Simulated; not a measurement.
# How long does r²SCAN take for CH8BNSi3?

CH8BNSi3 (SMILES B[SiH2][SiH]([SiH3])C#N) has 14 atoms, and is taken here as neutral and with spin multiplicity 1. A run at the r²SCAN-D4/def2-SVP level (136 basis functions) needed 1.9 s, on 2 threads of an Intel Xeon 6975P-C (Granite Rapids). Every run below took under ten seconds.

Neighbour distances include: Si–Si 2.32 to 2.36 Å, Si–C 1.87 Å, B–Si 1.93 Å, C–N 1.15 Å. Single points, run with an electronic-structure code. Each run used 2 threads of an Intel Xeon 6975P-C (Granite Rapids).

| Method | Basis | Energy (hartree) | HOMO–LUMO gap (eV) | Wall time | Notes |
| --- | --- | --- | --- | --- | --- |
| r²SCAN-D4 | def2-SVP (136 functions) | −990.41544 | 3.90 | 1.9 s | no search from other starts |
| HF | STO-3G (50 functions) | −976.99486 | – | 0.20 s |  |

No ratio is drawn from the two times, since the runs differ in settings.

The r²SCAN-D4/def2-SVP run was launched with `dft run input.yaml --threads 2 --pin off --max-ram 5220MiB --events-out events.jsonl --progress --plain --runs-dir runs`.

Times are wall-clock times, each measured once on a host shared with other jobs, which makes it rough. The times of the program are those of a development build of December 2026. Unless noted, its times include a search for a lower state from other starts. Results belong to these settings; their convergence is not shown here.
